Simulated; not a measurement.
# LiPt2Ga at 2 levels of theory: results, times and hardware

The system is a crystal of composition LiPt2Ga. A relaxation of cell and atoms at the r²SCAN level (4 atoms, 14×14×14 k mesh) needed 2.1 min, on 1 thread of an Arm Neoverse V1. Every run below took under five minutes.

Starting cell: 4 atoms, space group Fm-3m, edges of 4.287 Å, angles of 60°, 13.92 Å³ per atom. Relaxations of cell and atoms, run with an electronic-structure code. Settings: a 14×14×14 k mesh; no spin polarisation. Each run used 1 thread of an Arm Neoverse V1.
- PBE (plane waves to 420 eV with PAW): 37 s; relaxed volume 13.90 Å³/atom, no gap
- r²SCAN (plane waves to 500 eV with PAW): 2.1 min; relaxed volume 13.50 Å³/atom, no gap

No cost ratio is given, since the runs differ in settings.

The r²SCAN run was launched with `dft run input.yaml --threads 1 --pin off --max-ram 2560MiB --backend cpu --events-out ev --progress --plain --runs-dir out`.

Times are wall-clock times, each measured once on a shared host, where other jobs can slow it. The times of the program are those of a development build of December 2026. Results belong to these settings; their convergence is not shown here.
